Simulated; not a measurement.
# The cost of calculations on InPHO2

InPHO2 has 5 atoms, and is taken here with a charge of −1 and with spin multiplicity 3, which need not be its ground state. A run at the r²SCAN-D4/def2-SVPD level (110 basis functions) took 4.2 s, on 2 threads of an Intel Xeon Platinum 8259CL (Cascade Lake). Every run below took under ten seconds.

Neighbour distances: In–P 2.86 Å, In–O 2.25 Å, P–O 1.59 Å. No bond of normal length joins InPO2 and H, which come within 2.18 Å. Single points, computed with an electronic-structure code. Settings: unrestricted. Each run used 2 threads of an Intel Xeon Platinum 8259CL (Cascade Lake).
- r²SCAN-D4 (def2-SVPD, 110 functions; no search from other starts; core potential): 4.2 s; energy −682.35311 hartree
- HF (STO-3G, 47 functions): 2.6 s; energy −6167.82473 hartree

No ratio is drawn from the two times, since the runs differ in settings. The highest filled level lies above zero in at least one run, where the extra charge is then held only by the finite basis.

The r²SCAN-D4/def2-SVPD run was launched with `dft run input.yaml --threads 2 --pin off --max-ram 4350MiB --events-out events.jsonl --progress --plain --runs-dir runs`.

Times are wall-clock times, each measured once on a shared host, where other jobs can slow it. The program was a development build of December 2026, and later builds may differ in speed. Unless noted, its times include a search for a lower state from other starts. The results hold for the settings shown, and need not be converged.
